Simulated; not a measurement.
# C5H6 at 2 levels of theory: results, times and hardware

C5H6 (SMILES C=C1CC1=C) has 11 atoms, and is taken here as neutral and with spin multiplicity 1. A run at the r²SCAN-D4/def2-SVP level (100 basis functions) needed 3.9 s, on 2 threads of an AMD EPYC (Zen 3).

Neighbour distances: C–C 1.31 to 1.49 Å, C–H 1.08 Å. Single points, computed with an electronic-structure code. Each one ran with 2 threads of an AMD EPYC (Zen 3).
- r²SCAN-D4 (def2-SVP, 100 functions; no search from other starts): 3.9 s; energy −193.76980 hartree
- HF (STO-3G, 31 functions): 0.74 s; energy −190.36024 hartree

No cost ratio is given, since the runs differ in settings.

The r²SCAN-D4/def2-SVP run was launched with `dft run input.yaml --threads 2 --pin off --max-ram 4350MiB --events-out events.jsonl --progress --plain --runs-dir runs`.

Times are wall-clock times, each measured once on a host shared with other jobs, which makes it rough. The times of the program are those of a development build of December 2026. Unless noted, its times include a search for a lower state from other starts. Results belong to these settings; their convergence is not shown here.
